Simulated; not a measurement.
# CAl4 at 9 levels of theory: results, times and hardware

CAl4 has 5 atoms, and is taken here with a charge of −1 and with spin multiplicity 2. A run at the RPA@PBE/def2-TZVPD level (209 basis functions) finished in 6.5 s, on 4 threads of an Arm Neoverse V2, building on an earlier run. Every run below took under a minute.

Neighbour distances: Al–Al 2.66 to 2.76 Å, Al–C 1.96 to 2.05 Å. Single points, computed with an electronic-structure code. Settings: unrestricted; no search from other starts. Each one ran with 4 threads of an Arm Neoverse V2.

| Method | Basis | Energy (hartree) | Correlation energy (hartree) | Wall time | Notes |
| --- | --- | --- | --- | --- | --- |
| PBE-D4 | def2-TZVPD (209 functions) | −1007.30737 | – | 4.1 s | started from an earlier run |
| B97M-V | def2-TZVPD (209 functions) | −1007.64081 | – | 16 s | started from an earlier run |
| r²SCAN-D4 | def2-TZVPD (209 functions) | −1007.74633 | – | 12 s | started from an earlier run |
| HF | 6-31G (61 functions) | −1005.41161 | – | 0.40 s |  |
| B3LYP-D4 | 6-31G (61 functions) | −1007.81857 | – | 1.2 s |  |
| BHLYP-D4 | def2-TZVPD (209 functions) | −1007.85478 | – | 9.0 s | started from an earlier run |
| PBE0-D4 | def2-TZVPD (209 functions) | −1007.38455 | – | 7.5 s | started from an earlier run; also forces |
| MP2 | def2-TZVPD (209 functions) | −1005.97552 | −0.42223 | 5.0 s | 21 frozen orbitals; started from an earlier run |
| RPA@PBE | def2-TZVPD (209 functions) | −1006.24963 | −0.75795 | 6.5 s | 21 frozen orbitals; started from an earlier run |

No ratio to PBE-D4/def2-TZVPD is drawn for the higher levels, because of different settings or a start from an earlier run. ⟨S²⟩ of the unrestricted determinant reaches 0.95, against 0.75 for a pure spin state.

The RPA@PBE/def2-TZVPD run was launched with `dft run in.yaml --threads 4 --pin off --events-out ev --progress --plain --max-ram 4787MiB`.

Each time is the wall time of a single run on a shared host, where other jobs can slow it. The program was a development build of December 2026, and later builds may differ in speed. Results belong to these settings; their convergence is not shown here.
